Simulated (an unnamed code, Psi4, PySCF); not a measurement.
# CH4ClSi at 8 levels of theory: results, times and hardware

CH4ClSi (SMILES C[SiH-]Cl) has 7 atoms, and is taken here with a charge of −1 and with spin multiplicity 1.

Neighbour distances: Si–Cl 2.29 Å, Si–C 1.92 Å, Si–H 1.50 Å, C–H 1.09 Å. Single points with forces, run with the unnamed code. Each one ran with 1 thread of an Arm Neoverse N1.

| Method | Basis | Energy (hartree) | Correlation energy (hartree) | HOMO–LUMO gap (eV) | Wall time | Notes |
| --- | --- | --- | --- | --- | --- | --- |
| BLYP | def2-TZVP (129 functions) | −790.26776 | – | 3.31 | 21 s |  |
| HF | def2-SVP (70 functions) | −788.39454 | – | 10.97 | 3.6 s |  |
| B3LYP | 6-31G* (61 functions) | −790.26208 | – | 4.86 | 11 s |  |
| PBE0 | def2-SVP (70 functions) | −789.66486 | – | 5.49 | 9.9 s |  |
| B2PLYP | cc-pVDZ (70 functions) | −789.93142 | – | – | 33 s | 11 frozen orbitals |
| CCSD(T) | cc-pVDZ (70 functions) | −789.10978 | −0.44022 | – | 41 s | 11 frozen orbitals |

On like hardware and at like settings, PBE0/def2-SVP took about 2.7 times as long as HF/def2-SVP. No ratio to HF/def2-SVP is drawn for B3LYP/6-31G*, B2PLYP/cc-pVDZ or CCSD(T)/cc-pVDZ, since the runs differ in settings. The highest filled level lies above zero in at least one run, where the extra charge is then held only by the finite basis.

The geometry is the same as above. Single points, computed with Psi4 1.11. Settings: 6-311+G** (106 functions).

| Method | Energy (hartree) | Correlation energy (hartree) | HOMO–LUMO gap (eV) | Hardware | Notes |
| --- | --- | --- | --- | --- | --- |
| r²SCAN | −790.21141 | – | 3.19 | 1 thread, Intel Xeon Gold 6455B (Sapphire Rapids) |  |
| PBE0 | −789.97224 | – | 3.90 | 1 thread, Intel Xeon Gold 6455B (Sapphire Rapids) | also forces |
| CCSD(T) | −789.14836 | −0.45210 | – | 1 thread, Intel Xeon Platinum 8259CL (Cascade Lake) | 11 frozen orbitals |

No ratio to r²SCAN is drawn for PBE0 or CCSD(T), since the runs differ in hardware or settings. The highest filled level lies above zero in at least one run, where the extra charge is then held only by the finite basis.

Neighbour distances: Si–Cl 2.29 Å, Si–C 1.92 Å, Si–H 1.50 Å, C–H 1.09 Å. NMR calculations, computed with PySCF 2.14.0 (with in-house routines). Settings: density fitting.

| Method | Basis | Mean C shielding (ppm) | Mean H shielding (ppm) | HOMO–LUMO gap (eV) | Hardware | Notes |
| --- | --- | --- | --- | --- | --- | --- |
| OPBE | pcSseg-2 (178 functions) | 177.2 | 29.46 | 3.53 | 1 thread, Arm Neoverse V2 | continuum solvent, water; also field gradients |
| PBE0 | pcSseg-1 (85 functions) | 177.2 | 29.66 | 5.41 | 1 thread, Arm Neoverse V1 | continuum solvent, acetonitrile |

The CCSD(T)/6-311+G** run was launched with `python run_ase.py`.

Each time is the wall time of a single run on a host shared with other jobs, which makes it rough. The unnamed code was a development build of December 2026, and later builds may differ in speed. Unless noted, its times include a search for a lower state from other starts. Results belong to these settings; their convergence is not shown here.
